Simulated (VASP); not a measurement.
# The cost of calculations on W2C3

The system is a crystal of composition W2C3. A run at the r²SCAN level (5 atoms, 8×8×10 k mesh) finished in 1.8 min in VASP, with 2 MPI ranks on an Intel Xeon Platinum 8559C (Emerald Rapids).

Cell: 5 atoms, space group Cmmm, edges of 4.238, 4.238 and 2.996 Å, angles of 90°, 90° and 95.4°, 10.71 Å³ per atom. Single points with forces and stress, computed with VASP 6.6.1. Settings: plane waves to 520 eV with PAW (C, W_sv); an 8×8×10 k mesh; no spin polarisation.

| Method | Gap (eV) | Pressure (GPa) | Largest force (eV/Å) | Wall time | Hardware | Notes |
| --- | --- | --- | --- | --- | --- | --- |
| PBE | none | 0.0 | 0.005 | 6.3 min | 1 MPI rank, AMD EPYC 7R13 (Zen 3) | also bands on a path |
| r²SCAN | none | −3.0 | 0.031 | 1.8 min | 2 MPI ranks, Intel Xeon Platinum 8559C (Emerald Rapids) |  |

No cost ratio is given, since the runs differ in hardware and settings.

The r²SCAN run was launched with `mpirun -np 2 vasp_std > vasp.out`.

Times are wall-clock times, each measured once on a shared host, where other jobs can slow it. The results hold for the settings shown, and need not be converged.
